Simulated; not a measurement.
# SiNHTe at 6 levels of theory: results, times and hardware

SiNHTe has 4 atoms, and is taken here as neutral and with spin multiplicity 1. A run at the CCSD(T)/def2-TZVPP level (137 basis functions) needed 25 s, on 2 threads of an Arm Neoverse V2.

Neighbour distances: Si–Te 2.55 Å, N–Te 2.15 Å, Si–N 1.65 Å, N–H 1.00 Å. Single points, computed with an electronic-structure code. Settings: def2-TZVPP (137 functions); core potential. Hardware for each run: 2 threads of an Arm Neoverse V2.
- PBE-D4: 1.5 s; energy −612.68152 hartree
- r²SCAN-D4: 3.3 s; energy −612.93522 hartree
- B3LYP-D4: 1.9 s; energy −613.00408 hartree
- PBE0-D4: 1.9 s; energy −612.71742 hartree, HOMO–LUMO gap 3.58 eV
- ωB97M-V: 7.0 s; energy −612.82997 hartree
- CCSD(T) (10 frozen orbitals): 25 s; energy −611.75500 hartree, correlation energy −0.77908 hartree

At the same numerical settings on the same kind of machine, r²SCAN-D4 took about 2.2 times as long as PBE-D4, ωB97M-V about 4.7 times and CCSD(T) about 16 times.

The CCSD(T) run was launched with `dft run in.yaml --threads 2 --pin off --events-out ev --progress --plain --max-ram 4352MiB`.

Each time is the wall time of a single run on a shared host, where other jobs can slow it. The program was a development build of December 2026, and later builds may differ in speed. Unless noted, its times include a search for a lower state from other starts. The results hold for the settings shown, and need not be converged.
